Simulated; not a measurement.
# CH2ClGeSi: results and run times by method

CH2ClGeSi (SMILES C=[Si]=[Ge+][Cl]) has 6 atoms, and is taken here with a charge of +1 and with spin multiplicity 3, which need not be its ground state. A run at the r²SCAN-D4/def2-SVP level (92 basis functions) finished in 4.2 s, on 2 threads of an Arm Neoverse V2. Every run below took under ten seconds.

Neighbour distances: Ge–Cl 2.10 Å, Ge–Si 2.53 Å, Si–C 1.86 Å, C–H 1.09 Å. Single points, run with an electronic-structure code. Settings: unrestricted. Hardware for each run: 2 threads of an Arm Neoverse V2.
- r²SCAN-D4 (def2-SVP, 92 functions; no search from other starts): 4.2 s; energy −2865.03510 hartree
- HF (STO-3G, 43 functions): 1.5 s; energy −2830.24947 hartree

No cost ratio is given, since the runs differ in settings.

The r²SCAN-D4/def2-SVP run was launched with `dft run input.yaml --threads 2 --pin off --max-ram 4350MiB --events-out events.jsonl --progress --plain --runs-dir runs`.

Each time is the wall time of a single run on a host shared with other jobs, which makes it rough. The times of the program are those of a development build of December 2026. Unless noted, its times include a search for a lower state from other starts. The results hold for the settings shown, and need not be converged.
